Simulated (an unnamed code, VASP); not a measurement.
# What r²SCAN cost for CuSbS3

The system is a crystal of composition CuSbS3. A relaxation of cell and atoms at the r²SCAN+rVV10 level (10 atoms, 4×4×4 k mesh) finished in 75 s in the unnamed code, on 4 threads of an Arm Neoverse V1.

Starting cell: 10 atoms, space group R-3, edges of 7.102 Å, angles of 52.3°, 20.77 Å³ per atom. Relaxation of cell and atoms, computed with the unnamed code. Settings: plane waves to 500 eV with PAW; a 4×4×4 k mesh; no spin polarisation. r²SCAN+rVV10 took 75 s on 4 threads of an Arm Neoverse V1. Result: relaxed volume 20.69 Å³/atom, gap 0.29 eV.

The cell is the same as at the start above. Single point with forces and stress, computed with VASP 6.6.1. Settings: plane waves to 600 eV with PAW (Cu, S, Sb); a 4×4×4 k mesh; no spin polarisation; PBEsol. Result: no gap, pressure −0.2 GPa, largest force 0.031 eV/Å.

The r²SCAN+rVV10 run was launched with `dft run input.yaml --threads 4 --pin off --max-ram 4608MiB --backend cpu --events-out ev --progress --plain --runs-dir out`.

Times are wall-clock times, each measured once on a shared host, where other jobs can slow it. The unnamed code was a development build of December 2026, and later builds may differ in speed. Gaps are read on the k mesh, which can miss the band edges. Results belong to these settings; their convergence is not shown here.
